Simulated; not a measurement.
# What r²SCAN and CCSD(T) cost for CH4AgAl

CH4AgAl (SMILES [CH3][Al+][AgH-]) has 7 atoms, and is taken here as neutral and with spin multiplicity 1. A run at the CCSD(T)/def2-TZVP level (132 basis functions) needed 39 s, on 1 thread of an Arm Neoverse V2. Every run below took under a minute.

Neighbour distances: Ag–Al 2.53 Å, Al–C 2.01 Å, Ag–H 1.56 Å, C–H 1.10 Å. Single points, computed with an electronic-structure code. Each one ran with 1 thread of an Arm Neoverse V2.
- r²SCAN-D4 (def2-SVP, 83 functions; no search from other starts; core potential): 2.5 s; energy −429.73890 hartree
- HF (STO-3G, 45 functions): 0.99 s; energy −5425.22815 hartree

No ratio is drawn from the two times, since the runs differ in settings.

Another geometry was used too. Neighbour distances: Ag–Al 2.43 Å, Al–C 1.96 Å, Ag–H 1.67 Å, C–H 1.11 Å. Single point, run with an electronic-structure code. Settings: def2-TZVP (132 functions); core potential. CCSD(T) (6 frozen orbitals) took 39 s on 1 thread of an Arm Neoverse V2. Result: energy −428.97618 hartree, correlation energy −0.77342 hartree.

The CCSD(T)/def2-TZVP run was launched with `dft run input.yaml --threads 1 --pin off --max-ram 2610MiB --events-out events.jsonl --progress --plain --runs-dir runs`.

Each time is the wall time of a single run on a shared host, where other jobs can slow it. The times of the program are those of a development build of December 2026. Unless noted, its times include a search for a lower state from other starts. Results belong to these settings; their convergence is not shown here.
